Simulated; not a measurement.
The cost of calculations on BNH6

The system is a crystal of composition BNH6. A run at the r²SCAN level (16 atoms, 7×7×5 k mesh) needed 36 s, on 1 thread of an Intel Xeon Platinum 8375C (Ice Lake).

Cell: 16 atoms, space group Cmc2_1, edges of 4.442, 4.442 and 6.056 Å, angles of 90°, 90° and 94.3°, 7.45 Å³ per atom. Single points with forces, stress, populations and field gradients, computed with an electronic-structure code. Settings: a 7×7×5 k mesh; no spin polarisation. Each run used 1 thread of an Intel Xeon Platinum 8375C (Ice Lake).

Method  Basis        Gap (eV)  Pressure (GPa)  Largest force (eV/Å)  Wall time  Notes
PBE     PAW, 420 eV  6.07      1.0             0.171                 15 s       also fields on a grid
r²SCAN  PAW, 500 eV  6.55      −1.2            0.475                 36 s

No ratio is drawn from the two times, since the runs differ in settings.

The r²SCAN run was launched with:
    dft run input.yaml --threads 1 --pin off --max-ram 2560MiB --backend cpu --events-out ev --progress --plain --runs-dir out

Times are wall-clock times, each measured once on a shared host, where other jobs can slow it. The times of the program are those of a development build of December 2026. Gaps are read on the k mesh, which can miss the band edges. The results hold for the settings shown, and need not be converged.
